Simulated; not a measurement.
# The cost of calculations on C5H4N2O2

C5H4N2O2 (SMILES O=Cc1cnc(C=O)[nH]1) has 13 atoms, and is taken here as neutral and with spin multiplicity 1. A run at the r²SCAN-D4/def2-SVP level (146 basis functions) needed 2.3 s, on 4 threads of an Arm Neoverse V1. Every run below took under ten seconds.

Neighbour distances include: C–O 1.20 to 1.21 Å, C–N 1.33 to 1.36 Å, C–C 1.39 to 1.46 Å, N–H 1.01 Å. Single points, computed with an electronic-structure code. Each run used 4 threads of an Arm Neoverse V1.

| Method | Basis | Energy (hartree) | Wall time | Notes |
| --- | --- | --- | --- | --- |
| r²SCAN-D4 | def2-SVP (146 functions) | −452.29628 | 2.3 s | no search from other starts |
| HF | STO-3G (49 functions) | −444.43603 | 0.24 s |  |

No ratio is drawn from the two times, since the runs differ in settings.

The r²SCAN-D4/def2-SVP run was launched with `dft run input.yaml --threads 4 --pin off --max-ram 7830MiB --events-out events.jsonl --progress --plain --runs-dir runs`.

Times are wall-clock times, each measured once on a host shared with other jobs, which makes it rough. The program was a development build of December 2026, and later builds may differ in speed. Unless noted, its times include a search for a lower state from other starts. Results belong to these settings; their convergence is not shown here.
